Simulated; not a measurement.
# Timings for TlF: PBEsol and r²SCAN

The system is a crystal of composition TlF. A relaxation of cell and atoms at the r²SCAN+rVV10 level (4 atoms, 6×6×8 k mesh) finished in 3.7 min, on 2 threads of an Intel Xeon at 2.5 GHz (Skylake/Cascade Lake).

Starting cell: 4 atoms, space group Cmcm, edges of 7.693, 7.693 and 3.715 Å, angles of 118.8°, 118.8° and 27.8°, 22.23 Å³ per atom. Relaxation of cell and atoms, run with an electronic-structure code. Further output: fields on a grid. Settings: plane waves to 500 eV with PAW; a 6×6×8 k mesh; no spin polarisation. r²SCAN+rVV10 took 3.7 min on 2 threads of an Intel Xeon at 2.5 GHz (Skylake/Cascade Lake). Result: relaxed volume 21.74 Å³/atom, gap 2.41 eV.

Starting cell: 8 atoms, space group P1, edges of 6.756, 6.725 and 7.382 Å, angles of 90.5°, 89.2° and 149.1°, 21.56 Å³ per atom. Relaxation of cell and atoms, run with an electronic-structure code. Further output: fields on a grid. Settings: plane waves to 420 eV with PAW; a 6×6×2 k mesh; no spin polarisation. PBEsol took 2.5 min on 2 threads of an Intel Xeon 6975P-C (Granite Rapids). Result: relaxed volume 20.68 Å³/atom, gap 2.93 eV.

The r²SCAN+rVV10 run was launched with `dft run input.yaml --threads 2 --pin off --max-ram 2211MiB --backend cpu --events-out ev --progress --plain --runs-dir out`.

Each time is the wall time of a single run on a host shared with other jobs, which makes it rough. The program was a development build of December 2026, and later builds may differ in speed. Gaps are read on the k mesh, which can miss the band edges. The results hold for the settings shown, and need not be converged.
